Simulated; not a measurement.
# Timings for CH7AlB2Si: LDA, CCSD(T) and more

CH7AlB2Si has 12 atoms, and is taken here as neutral and with spin multiplicity 1. A run at the CCSD(T)/def2-TZVPP level (275 basis functions) finished in 70 s, on 4 threads of an Intel Xeon Platinum 8488C (Sapphire Rapids). Every run below took under five minutes.

Neighbour distances include: B–Si 1.98 Å, Al–C 2.15 Å, Al–B 2.04 to 2.08 Å, B–C 1.46 Å. Single points, run with an electronic-structure code. Hardware for each run: 4 threads of an Intel Xeon Platinum 8488C (Sapphire Rapids).

| Method | Basis | Energy (hartree) | Correlation energy (hartree) | HOMO–LUMO gap (eV) | Dipole (D) | Wall time | Notes |
| --- | --- | --- | --- | --- | --- | --- | --- |
| LDA | def2-TZVPP (275 functions) | −620.73505 | – | 3.23 | – | 1.2 s |  |
| revPBE-D4 | def2-TZVPP (275 functions) | −623.81074 | – | 3.32 | – | 1.7 s |  |
| B97M-V | def2-TZVPP (275 functions) | −623.82517 | – | 3.65 | – | 6.0 s |  |
| r²SCAN-D4 | def2-TZVPP (275 functions) | −623.80962 | – | 3.66 | 3.45 | 3.4 s | also forces |
| HSE06-D4 | def2-TZVPP (275 functions) | −623.54753 | – | 4.22 | – | 2.9 s |  |
| LC-ωPBE | def2-TZVPP (275 functions) | −623.66448 | – | 9.37 | – | 2.4 s |  |
| PBE0-D4 | def2-TZVPP (275 functions) | −623.56729 | – | 4.98 | – | 2.7 s |  |
| PBE-QIDH | def2-TZVPP (275 functions) | −623.36477 | – | – | – | 5.0 s | 13 frozen orbitals |
| MP2 | def2-QZVPP (521 functions) | −622.76879 | −0.62540 | – | – | 20 s | 13 frozen orbitals |
| RPA@PBE | def2-TZVPP (275 functions) | −623.14107 | −1.07511 | – | – | 4.7 s | 13 frozen orbitals |
| CCSD(T) | def2-TZVPP (275 functions) | −622.79839 | −0.67487 | – | – | 70 s | 13 frozen orbitals |

With matching settings and hardware, PBE-QIDH/def2-TZVPP took about 4.2 times as long as LDA/def2-TZVPP, RPA@PBE/def2-TZVPP about 3.9 times and CCSD(T)/def2-TZVPP about 58 times. No ratio to LDA/def2-TZVPP is drawn for r²SCAN-D4/def2-TZVPP or MP2/def2-QZVPP, since the runs differ in settings.

The CCSD(T)/def2-TZVPP run was launched with `dft run in.yaml --threads 4 --pin off --events-out ev --progress --plain --max-ram 10444MiB`.

Each time is the wall time of a single run on a host shared with other jobs, which makes it rough. The program was a development build of December 2026, and later builds may differ in speed. Unless noted, its times include a search for a lower state from other starts. Results belong to these settings; their convergence is not shown here.
